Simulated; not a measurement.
# CuSiO3: results and run times by method

The system is a crystal of composition CuSiO3. A run at the r²SCAN level (10 atoms, 3×8×5 k mesh) finished in 36 s, on 4 threads of an Arm Neoverse V1. Every run below took under five minutes.

Cell: 10 atoms, space group Pmma, edges of 8.958, 2.860 and 4.918 Å, angles of 90°, 12.60 Å³ per atom. Single points with forces, stress and populations, computed with an electronic-structure code. Settings: spin-polarised.

| Method | Basis | k mesh | Gap (eV) | Pressure (GPa) | Largest force (eV/Å) | Net moment (μB) | Wall time | Hardware | Notes |
| --- | --- | --- | --- | --- | --- | --- | --- | --- | --- |
| PBE-D3(BJ) | PAW, 420 eV | 4×12×8 | 0.45 | −2.2 | 0.022 | 2.00 | 1.9 min | 2 threads, Intel Xeon Platinum 8488C (Sapphire Rapids) |  |
| r²SCAN | PAW, 500 eV | 3×8×5 | 1.36 | −5.4 | 0.410 | 2.00 | 36 s | 4 threads, Arm Neoverse V1 | also fields on a grid and field gradients |

No ratio is drawn from the two times, since the runs differ in hardware and settings.

Starting cell: 10 atoms, space group Pmma, edges of 8.637, 2.850 and 4.734 Å, angles of 90°, 11.65 Å³ per atom. Relaxation at fixed volume, computed with an electronic-structure code. Further output: populations. Settings: plane waves to 500 eV with PAW; a 4×8×6 k mesh; spin-polarised. r²SCAN-D3(BJ) took 4.6 min on 4 threads of an Intel Xeon at 2.7 GHz. Result: gap 1.37 eV, net moment 2.00 μB.

The r²SCAN run was launched with `dft run input.yaml --threads 4 --pin off --max-ram 10240MiB --backend cpu --events-out ev --progress --plain --runs-dir out`.

Times are wall-clock times, each measured once on a shared host, where other jobs can slow it. The times of the program are those of a development build of December 2026. With spin, its times can include a search for a lower state. Gaps are read on the k mesh, which can miss the band edges. The results hold for the settings shown, and need not be converged.
